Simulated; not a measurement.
# Timings for SnGeNH2F: PBE0, CCSD(T) and more

SnGeNH2F has 6 atoms, and is taken here as neutral and with spin multiplicity 1. A run at the CCSD(T)/def2-SVP level (96 basis functions) took 19 s, on 1 thread of an Intel Xeon Platinum 8259CL (Cascade Lake).

Neighbour distances include: Sn–Ge 3.04 Å, Sn–F 1.97 Å, Sn–N 2.15 Å, Ge–N 1.78 Å. Single points, computed with an electronic-structure code. Settings: core potential. Each run used 1 thread of an Intel Xeon Platinum 8259CL (Cascade Lake).

| Method | Basis | Energy (hartree) | Correlation energy (hartree) | HOMO–LUMO gap (eV) | Dipole (D) | Wall time | Notes |
| --- | --- | --- | --- | --- | --- | --- | --- |
| PBE0 | def2-TZVPD (205 functions) | −2446.82091 | – | 5.31 | 3.03 | 15 s | also forces |
| MP2 | def2-TZVPP (188 functions) | −2444.90421 | −1.01591 | – | – | 11 s | 15 frozen orbitals |
| CCSD(T) | def2-SVP (96 functions) | −2444.12453 | −0.71056 | – | – | 19 s | 15 frozen orbitals |

No ratio to PBE0/def2-TZVPD is drawn for MP2/def2-TZVPP or CCSD(T)/def2-SVP, since the runs differ in settings.

The CCSD(T)/def2-SVP run was launched with `dft run input.yaml --threads 1 --pin off --max-ram 2610MiB --events-out events.jsonl --progress --plain --runs-dir runs`.

Each time is the wall time of a single run on a host shared with other jobs, which makes it rough. The program was a development build of December 2026, and later builds may differ in speed. Unless noted, its times include a search for a lower state from other starts. Results belong to these settings; their convergence is not shown here.
